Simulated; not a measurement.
# Ga3: results and run times by method

Ga3 has 3 atoms, and is taken here as neutral and with spin multiplicity 4, which need not be its ground state. A run at the ωB97X-V/cc-pVDZ level (81 basis functions) took 1.8 min, on 2 threads of an Intel Xeon Platinum 8375C (Ice Lake). Every run below took under five minutes.

Neighbour distances: Ga–Ga 2.52 Å. Single point, computed with an electronic-structure code. Settings: cc-pVDZ (81 functions); unrestricted; no search from other starts; density fitting. ωB97X-V took 1.8 min on 2 threads of an Intel Xeon Platinum 8375C (Ice Lake). Result: energy −5773.87059 hartree.

The starting geometry is the same as above. Geometry optimisation, run with an electronic-structure code. Settings: def2-TZVP (144 functions); unrestricted; no search from other starts. PBE-D4 took 30 s on 2 threads of an Intel Xeon Platinum 8375C (Ice Lake). Result: energy −5773.68353 hartree, dipole 0.36 D.

The ωB97X-V/cc-pVDZ run was launched with `dft run in.yaml --threads 2 --pin off --events-out ev --progress --plain --max-ram 4352MiB`.

Each time is the wall time of a single run on a host shared with other jobs, which makes it rough. The program was a development build of December 2026, and later builds may differ in speed. The results hold for the settings shown, and need not be converged.
